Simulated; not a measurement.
# C6H9Cl2: results and run times by method

C6H9Cl2 has 17 atoms, and is taken here with a charge of +1 and with spin multiplicity 1. A run at the r²SCAN-D4/def2-SVP level (165 basis functions) needed 2.6 s, on 4 threads of an Arm Neoverse V2.

Neighbour distances: C–Cl 1.78 to 2.22 Å, C–C 1.34 to 1.55 Å, C–H 1.08 to 1.09 Å. Single points, run with an electronic-structure code. Each one ran with 4 threads of an Arm Neoverse V2.
- r²SCAN-D4 (def2-SVP, 165 functions; no search from other starts): 2.6 s; energy −1153.46583 hartree
- HF (STO-3G, 57 functions): 0.26 s; energy −1138.55092 hartree

No cost ratio is given, since the runs differ in settings.

The r²SCAN-D4/def2-SVP run was launched with `dft run input.yaml --threads 4 --pin off --max-ram 7830MiB --events-out events.jsonl --progress --plain --runs-dir runs`.

Each time is the wall time of a single run on a host shared with other jobs, which makes it rough. The program was a development build of December 2026, and later builds may differ in speed. Unless noted, its times include a search for a lower state from other starts. Results belong to these settings; their convergence is not shown here.
